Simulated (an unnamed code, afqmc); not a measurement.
# What PBE and MP2 cost for FeNH

FeNH has 3 atoms, and is taken here as neutral and with spin multiplicity 1. A run at the MP2/def2-QZVPP level (187 basis functions) took 50 s in the unnamed code, on 1 thread of an Arm Neoverse V2.

Neighbour distances: Fe–N 1.55 Å, N–H 1.02 Å. The geometry need not be a minimum. Single points, run with the unnamed code.

| Method | Basis | Energy (hartree) | Correlation energy (hartree) | Wall time | Hardware | Notes |
| --- | --- | --- | --- | --- | --- | --- |
| LDA | def2-SVP (50 functions) | −1315.82234 | – | 8.5 s | 1 thread, Arm Neoverse V2 | unrestricted |
| PBE | def2-SVP (50 functions) | −1318.43438 | – | 19 s | 1 thread, Arm Neoverse V2 | unrestricted |
| r²SCAN | def2-SVP (50 functions) | −1318.67314 | – | 55 s | 1 thread, Arm Neoverse V2 | unrestricted |
| HF | def2-SVP (50 functions) | −1317.04706 | – | 12 s | 1 thread, Arm Neoverse V2 | unrestricted |
| B3LYP | def2-SVP (50 functions) | −1318.73859 | – | 23 s | 1 thread, Arm Neoverse V2 | unrestricted |
| PBE0 | def2-SVP (50 functions) | −1318.40655 | – | 28 s | 1 thread, Arm Neoverse V2 | unrestricted |
| ωB97M-V | def2-SVP (50 functions) | −1318.59599 | – | 88 s | 1 thread, Arm Neoverse V2 | unrestricted |
| B2PLYP | def2-SVP (50 functions) | −1318.31876 | – | 53 s | 1 thread, Arm Neoverse V2 | 10 frozen orbitals; unrestricted |
| MP2 | def2-QZVPP (187 functions) | −1317.77375 | −0.56765 | 50 s | 1 thread, Arm Neoverse V2 | 10 frozen orbitals |
| RPA@PBE | def2-SVP (50 functions) | −1317.57467 | −0.70741 | 23 s | 1 thread, Arm Neoverse V2 | 10 frozen orbitals; unrestricted |
| CCSD(T) | cc-pVDZ (62 functions) | −1317.94018 | −0.76992 | 2.6 s | 1 thread, Intel Xeon 6975P-C (Granite Rapids) | no frozen orbitals; no search from other starts |

No ratio to PBE/def2-SVP is drawn for the higher levels, because of different hardware or settings or searches for a lower state. ⟨S²⟩ of the unrestricted determinant reaches 2.78, against 0.00 for a pure spin state. The T1 diagnostic reaches 0.089, so coupled cluster is less dependable here than usual.

Another geometry was used too. Neighbour distances: N–H 1.02 Å. No bond of normal length joins Fe and NH, which come within 3.46 Å. The geometry need not be a minimum. Single point, computed with afqmc (an in-house AFQMC program). Settings: def2-SVP (50 functions); 14 correlated electrons; integrals made beforehand; AFQMC/CISD (phaseless, with the CISD trial state; statistical error 1.41 millihartree). Result: energy −1317.19156 hartree.

Another geometry was used too. Neighbour distances: N–H 1.02 Å. No bond of normal length joins Fe and NH, which come within 4.20 Å. The geometry need not be a minimum. Single points, run with the unnamed code. Hardware for each run: 1 thread of an Intel Xeon 6975P-C (Granite Rapids).

| Method | Basis | Energy (hartree) | Wall time | Notes |
| --- | --- | --- | --- | --- |
| PBE | def2-SVP (50 functions) | −1318.28422 | 65 s | unrestricted |
| FIC-NEVPT4(SD)(4,4) | 6-31G (40 functions) | −1317.11870 | 11 s | frozen core |

No ratio is drawn from the two times, since the runs differ in settings. ⟨S²⟩ of the unrestricted determinant reaches 3.00, against 0.00 for a pure spin state.

The MP2/def2-QZVPP run was launched with `dft run in.yaml --threads 1 --pin off --events-out ev --progress --plain --max-ram 1843MiB`.

Times are wall-clock times, each measured once on a host shared with other jobs, which makes it rough. The times of the unnamed code are those of a development build of December 2026. Unless noted, its times include a search for a lower state from other starts. Results belong to these settings; their convergence is not shown here.
